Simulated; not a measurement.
Timings for C40H32: PBE and PBE0

C40H32 has 72 atoms, and is taken here with a charge of −1 and with spin multiplicity 2. A run at the PBE0-D4/def2-SVP level (720 basis functions) took 12 s, on one NVIDIA H100 GPU and 2 threads of an AMD EPYC 7R13 (Zen 3). Every run below took under a minute.

Neighbour distances: C–C 1.35 to 1.47 Å, C–H 1.10 to 1.11 Å. Single points, run with an electronic-structure code. Settings: def2-SVP (720 functions); unrestricted; no search from other starts; density fitting. Each run used one NVIDIA H100 GPU and 2 threads of an AMD EPYC 7R13 (Zen 3).

Method   Energy (hartree)  Wall time  Notes
PBE-D4   −1540.57566       10 s       started from an earlier run
PBE0-D4  −1540.70390       12 s

No cost ratio is given, since the runs differ in settings.

The PBE0-D4 run was launched with:
    dft run in.yaml --threads 2 --pin off --events-out ev --progress --plain --max-ram 22528MiB --backend cuda --devices 0, --max-vram 18GiB

Each time is the wall time of a single run on a host shared with other jobs, which makes it rough. Other jobs may have used the GPU too. The times of the program are those of a development build of December 2026. Results belong to these settings; their convergence is not shown here.
